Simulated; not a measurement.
# ScHf31HO64: results and run times by method

The system is a supercell of composition ScHf31HO64. A run at the HSE06 level (97 atoms, 1×1×1 k mesh) needed 19 s, on one NVIDIA H100 GPU and 4 threads of an AMD EPYC 7R13 (Zen 3), building on an earlier run.

Cell: 97 atoms, edges of 10.323, 10.425 and 10.705 Å, angles of 90°, 99.7° and 90°, 11.71 Å³ per atom. Single points with forces, computed with an electronic-structure code. Settings: no spin polarisation. Each run used one NVIDIA H100 GPU and 4 threads of an AMD EPYC 7R13 (Zen 3).
- PBE (plane waves to 420 eV with PAW (an earlier set); 2×2×2 shifted mesh; started from an earlier run; also populations and analysis of states): 15 s; gap 4.21 eV, largest force 0.020 eV/Å
- r²SCAN (plane waves to 500 eV with PAW (an earlier set); 1×1×1 mesh): 2.9 s; gap 4.53 eV, largest force 0.434 eV/Å
- HSE06 (plane waves to 420 eV with PAW (an earlier set); 1×1×1 mesh; started from an earlier run; also populations and analysis of states): 19 s; gap 5.64 eV, largest force 0.585 eV/Å

No ratio to PBE is drawn for r²SCAN or HSE06, since the runs differ in settings.

Each time is the wall time of a single run on a host shared with other jobs, which makes it rough. Other jobs may have used the GPU too. The program was a development build of December 2026, and later builds may differ in speed. Gaps lie between the cell's highest filled and lowest empty level on the k mesh. Results belong to these settings; their convergence is not shown here.
